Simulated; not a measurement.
# InSi2H3OF2: results and run times by method

InSi2H3OF2 has 9 atoms, and is taken here as neutral and with spin multiplicity 1. A run at the r²SCAN-D4/def2-SVP level (119 basis functions) took 1.9 s, on 2 threads of an Intel Xeon Platinum 8375C (Ice Lake). Every run below took under ten seconds.

Neighbour distances include: In–Si 2.87 Å, Si–F 1.64 to 1.65 Å, Si–O 1.60 to 1.65 Å, In–H 2.08 Å. Single points, computed with an electronic-structure code. Each run used 2 threads of an Intel Xeon Platinum 8375C (Ice Lake).

| Method | Basis | Energy (hartree) | HOMO–LUMO gap (eV) | Wall time | Notes |
| --- | --- | --- | --- | --- | --- |
| r²SCAN-D4 | def2-SVP (119 functions) | −1045.47170 | 2.37 | 1.9 s | no search from other starts; core potential |
| HF | STO-3G (63 functions) | −6525.71842 | – | 0.61 s |  |

No ratio is drawn from the two times, since the runs differ in settings.

The r²SCAN-D4/def2-SVP run was launched with `dft run input.yaml --threads 2 --pin off --max-ram 4350MiB --events-out events.jsonl --progress --plain --runs-dir runs`.

Times are wall-clock times, each measured once on a host shared with other jobs, which makes it rough. The program was a development build of December 2026, and later builds may differ in speed. Unless noted, its times include a search for a lower state from other starts. Results belong to these settings; their convergence is not shown here.
